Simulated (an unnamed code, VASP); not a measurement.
# Cu2SiSe3: PBE and r²SCAN

The system is a crystal of composition Cu2SiSe3. A relaxation of cell and atoms at the r²SCAN+rVV10 level (12 atoms, 4×4×4 k mesh) finished in 75 s in the unnamed code, on one NVIDIA H100 GPU and 2 threads of an AMD EPYC 7R13 (Zen 3).

Starting cell: 12 atoms, space group Cc, edges of 6.693, 6.693 and 6.656 Å, angles of 99.1°, 99.1° and 120.6°, 20.25 Å³ per atom. Relaxation of cell and atoms, run with the unnamed code. Settings: plane waves to 500 eV with PAW; a 4×4×4 k mesh; no spin polarisation. r²SCAN+rVV10 took 75 s on one NVIDIA H100 GPU and 2 threads of an AMD EPYC 7R13 (Zen 3). Result: relaxed volume 20.39 Å³/atom, gap 0.72 eV.

Another cell: 12 atoms, space group Cc, edges of 6.744, 6.744 and 6.686 Å, angles of 99°, 99° and 120.7°, 20.66 Å³ per atom. Single point with forces and stress, run with VASP 6.6.1. Settings: plane waves to 520 eV with PAW (Cu, Se, Si); a 4×4×4 k mesh; no spin polarisation; PBE. Result: gap 0.37 eV, pressure 2.5 GPa, largest force 0.189 eV/Å.

A busy host probably lengthened the run of PBE.

Each time is the wall time of a single run on a shared host, where other jobs can slow it. Other jobs may have used the GPU too. The unnamed code was a development build of December 2026, and later builds may differ in speed. Gaps are read on the k mesh, which can miss the band edges. Results belong to these settings; their convergence is not shown here.
